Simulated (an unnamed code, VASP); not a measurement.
# Rb3ScP2: PBEsol and r²SCAN

The system is a crystal of composition Rb3ScP2. A relaxation of cell and atoms at the r²SCAN+rVV10 level (6 atoms, 6×6×4 k mesh) finished in 2.4 h in VASP, with 1 MPI rank on an Intel Xeon.

Starting cell: 6 atoms, space group P-3m1, edges of 4.844, 4.844 and 8.307 Å, angles of 90°, 90° and 120°, 28.13 Å³ per atom. Relaxation of cell and atoms, run with VASP 6.6.1. Settings: plane waves to 550 eV with PAW (P, Rb_sv, Sc_sv); a 6×6×4 k mesh; no spin polarisation. r²SCAN+rVV10 took 2.4 h with 1 MPI rank on an Intel Xeon. Result: relaxed volume 28.30 Å³/atom, gap 0.82 eV.

The time of r²SCAN+rVV10 includes a first relaxation with PBE, which took 59 min.

Starting cell: 6 atoms, space group P-3m1, edges of 5.522, 5.522 and 8.992 Å, angles of 90°, 90° and 120°, 39.58 Å³ per atom. Relaxation of cell and atoms, computed with the unnamed code. Settings: plane waves to 420 eV with PAW; a 6×6×2 k mesh; no spin polarisation; PBEsol. Result: relaxed volume 28.13 Å³/atom, gap 0.39 eV.

Each step of the r²SCAN+rVV10 run was launched with `mpirun -np 1 vasp_std > vasp.out`.

Times are wall-clock times, each measured once on a host shared with other jobs, which makes it rough. The unnamed code was a development build of December 2026. Gaps are read on the k mesh, which can miss the band edges. The results hold for the settings shown, and need not be converged.
